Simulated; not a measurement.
Timings for CdBr2: PBE, RPA@PBE and more

CdBr2 has 3 atoms, and is taken here as neutral and with spin multiplicity 5, which need not be its ground state. A run at the RPA@PBE/def2-TZVP level (136 basis functions) took 17 s, on 4 threads of an Arm Neoverse V2, building on an earlier run. Every run below took under five minutes.

Neighbour distances: Cd–Br 3.20 Å. Single points, computed with an electronic-structure code. Settings: def2-TZVP (136 functions); unrestricted; no search from other starts; core potential; started from an earlier run. Each run used 4 threads of an Arm Neoverse V2.

Method        Energy (hartree)  Correlation energy (hartree)  Wall time  Notes
PBE-D4        −5315.10134       –                             8.0 s
revPBE-D4     −5315.49096       –                             4.8 s
B97M-V        −5314.93616       –                             42 s
r²SCAN-D4     −5315.89937       –                             20 s
CAM-B3LYP-D4  −5316.09826       –                             11 s
PBE0-D4       −5315.27586       –                             17 s
ωB97M-V       −5315.52373       –                             84 s
MP2           −5312.54120       −0.95897                      9.0 s      18 frozen orbitals
RPA@PBE       −5312.91515       −1.38592                      17 s       18 frozen orbitals

No ratio to PBE-D4 is drawn for the higher levels, because of a start from an earlier run.

The RPA@PBE run was launched with:
    dft run in.yaml --threads 4 --pin off --events-out ev --progress --plain --max-ram 3916MiB

Times are wall-clock times, each measured once on a host shared with other jobs, which makes it rough. The times of the program are those of a development build of December 2026. Results belong to these settings; their convergence is not shown here.
